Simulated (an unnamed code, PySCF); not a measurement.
How long does CCSD(T) take for CH9BOSi2?

CH9BOSi2 (SMILES BCO[SiH2][SiH3]) has 14 atoms, and is taken here as neutral and with spin multiplicity 1. A run at the CCSD(T)/def2-TZVPP level (303 basis functions) finished in 17 min in the unnamed code, on 4 threads of an Arm Neoverse V2.

Neighbour distances include: Si–Si 2.35 Å, Si–O 1.65 Å, C–O 1.41 Å, B–C 1.55 Å. Single points, run with the unnamed code. Hardware for each run: 4 threads of an Arm Neoverse V2.

Method     Basis                       Energy (hartree)  Correlation energy (hartree)  HOMO–LUMO gap (eV)  Dipole (D)  Wall time  Notes
LDA        def2-TZVPP (303 functions)  −719.05692        –                             3.68                –           1.7 s
BLYP-D4    def2-TZVPP (303 functions)  −722.59528        –                             3.87                –           3.2 s
B97M-V     def2-TZVPP (303 functions)  −722.48215        –                             4.56                –           14 s
r²SCAN-D4  def2-TZVPP (303 functions)  −722.50460        –                             4.55                1.01        6.0 s      also forces
HSE06-D4   def2-TZVPP (303 functions)  −722.20823        –                             5.38                –           4.6 s
LC-ωPBE    def2-TZVPP (303 functions)  −722.36943        –                             11.09               –           3.5 s
PBE0-D4    def2-TZVPP (303 functions)  −722.23065        –                             6.16                –           4.3 s
PBE-QIDH   def2-TZVPP (303 functions)  −722.03237        –                             –                   –           8.0 s      13 frozen orbitals
MP2        def2-QZVPP (581 functions)  −721.43699        −0.81329                      –                   –           36 s       13 frozen orbitals
RPA@PBE    def2-TZVPP (303 functions)  −721.88998        −1.36004                      –                   –           8.0 s      13 frozen orbitals
CCSD(T)    def2-TZVPP (303 functions)  −721.45503        −0.85644                      –                   –           17 min     13 frozen orbitals

At the same numerical settings on the same kind of machine, PBE-QIDH/def2-TZVPP took about 4.7 times as long as LDA/def2-TZVPP, RPA@PBE/def2-TZVPP about 4.7 times and CCSD(T)/def2-TZVPP about 590 times. No ratio to LDA/def2-TZVPP is drawn for r²SCAN-D4/def2-TZVPP or MP2/def2-QZVPP, since the runs differ in settings.

Another geometry was used too. Neighbour distances include: Si–Si 2.34 Å, Si–O 1.67 Å, C–O 1.41 Å, B–C 1.56 Å. NMR calculations, computed with PySCF 2.14.0 (with in-house routines). Settings: pcSseg-1 (144 functions); density fitting. Each one ran with 1 thread of an Arm Neoverse V1.

Method  Mean C shielding (ppm)  Mean H shielding (ppm)  HOMO–LUMO gap (eV)
PBE     98.4                    25.94                   3.76
B3LYP   101.2                   26.41                   5.80

The CCSD(T)/def2-TZVPP run was launched with:
    dft run in.yaml --threads 4 --pin off --events-out ev --progress --plain --max-ram 10444MiB

Each time is the wall time of a single run on a shared host, where other jobs can slow it. The unnamed code was a development build of December 2026, and later builds may differ in speed. Unless noted, its times include a search for a lower state from other starts. Results belong to these settings; their convergence is not shown here.
